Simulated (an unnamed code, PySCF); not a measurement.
# The cost of calculations on C4H9N

C4H9N (SMILES CN=C(C)C) has 14 atoms, and is taken here as neutral and with spin multiplicity 1. A run at the CCSD(T)/def2-TZVPP level (281 basis functions) took 4.1 min in the unnamed code, on 4 threads of an Arm Neoverse V1. Every run below took under five minutes.

Neighbour distances: C–N 1.27 to 1.44 Å, C–C 1.50 Å, C–H 1.09 to 1.10 Å. Single points, run with the unnamed code. Each run used 4 threads of an Arm Neoverse V1.

| Method | Basis | Energy (hartree) | Correlation energy (hartree) | HOMO–LUMO gap (eV) | Dipole (D) | Wall time | Notes |
| --- | --- | --- | --- | --- | --- | --- | --- |
| BLYP-D4 | def2-TZVPP (281 functions) | −212.57315 | – | 4.56 | – | 2.5 s |  |
| revPBE-D4 | def2-TZVPP (281 functions) | −212.62630 | – | 4.57 | – | 2.5 s |  |
| B97M-V | def2-TZVPP (281 functions) | −212.65507 | – | 5.34 | – | 11 s |  |
| r²SCAN-D4 | def2-TZVPP (281 functions) | −212.52928 | – | 5.05 | 2.01 | 5.5 s | also forces |
| BHLYP-D4 | def2-TZVPP (281 functions) | −212.53232 | – | 9.74 | – | 3.3 s |  |
| HSE06-D4 | def2-TZVPP (281 functions) | −212.39202 | – | 6.32 | – | 3.3 s |  |
| PBE0-D4 | def2-TZVPP (281 functions) | −212.40546 | – | 7.11 | – | 3.2 s |  |
| PBE-QIDH | def2-TZVPP (281 functions) | −212.36678 | – | – | – | 7.0 s | 5 frozen orbitals |
| MP2 | def2-QZVPP (555 functions) | −212.18316 | −0.95022 | – | – | 33 s | 5 frozen orbitals |
| RPA@PBE | def2-TZVPP (281 functions) | −212.65372 | −1.48033 | – | – | 7.0 s | 5 frozen orbitals |
| CCSD(T) | def2-TZVPP (281 functions) | −212.20161 | −0.97873 | – | – | 4.1 min | 5 frozen orbitals |

With matching settings and hardware, PBE-QIDH/def2-TZVPP took about 2.8 times as long as BLYP-D4/def2-TZVPP, RPA@PBE/def2-TZVPP about 2.8 times and CCSD(T)/def2-TZVPP about 100 times. No ratio to BLYP-D4/def2-TZVPP is drawn for r²SCAN-D4/def2-TZVPP or MP2/def2-QZVPP, since the runs differ in settings.

Another geometry was used too. Neighbour distances: C–N 1.26 to 1.44 Å, C–C 1.50 to 1.51 Å, C–H 1.09 Å. TDDFT calculations with polarisability, run with PySCF 2.14.0 (with in-house routines). Settings: density fitting. Each run used 1 thread of an Arm Neoverse V2.

| Method | Basis | Lowest singlet excitation (eV) | HOMO–LUMO gap (eV) | Notes |
| --- | --- | --- | --- | --- |
| PW91 | MINI (34 functions) | 4.55 | 3.95 | 1 singlet and 5 triplets |
| PBE0 | def2-SVPD (172 functions) | 5.04 | 6.99 | 6 singlets and 2 triplets |

The CCSD(T)/def2-TZVPP run was launched with `dft run in.yaml --threads 4 --pin off --events-out ev --progress --plain --max-ram 10444MiB`.

Times are wall-clock times, each measured once on a shared host, where other jobs can slow it. The times of the unnamed code are those of a development build of December 2026. Unless noted, its times include a search for a lower state from other starts. The results hold for the settings shown, and need not be converged.
